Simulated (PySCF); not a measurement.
# The cost of calculations on C2LaO4

C2LaO4 has 7 atoms, and is taken here as neutral and with spin multiplicity 1. A run at the B3LYP level (115 basis functions) needed 7.1 s in PySCF, on 2 threads of an Arm Neoverse V1, building on an earlier run. Every run below took under a minute.

Neighbour distances: La–O 2.28 Å, La–C 3.18 Å, C–O 1.20 to 1.32 Å, C–C 1.58 Å. Single points with forces, run with PySCF 2.14.0. Settings: La lcecp-0-SVP with ECP47, O def2-SVP, C def2-SVP (115 functions); density fitting; one f electron in the core, outside the multiplicity; started from an earlier run. Each one ran with 2 threads of an Arm Neoverse V1.

| Method | Energy (hartree) | HOMO–LUMO gap (eV) | Dipole (D) | Wall time |
| --- | --- | --- | --- | --- |
| B3LYP | −403.03045 | 3.22 | 14.68 | 7.1 s |
| TPSSh | −403.02972 | 2.72 | 14.56 | 10 s |

No ratio is drawn from the two times, because of a start from an earlier run.

The B3LYP run was launched with `OMP_NUM_THREADS=2 python run.py`.

Times are wall-clock times, each measured once on a shared host, where other jobs can slow it. The results hold for the settings shown, and need not be converged.
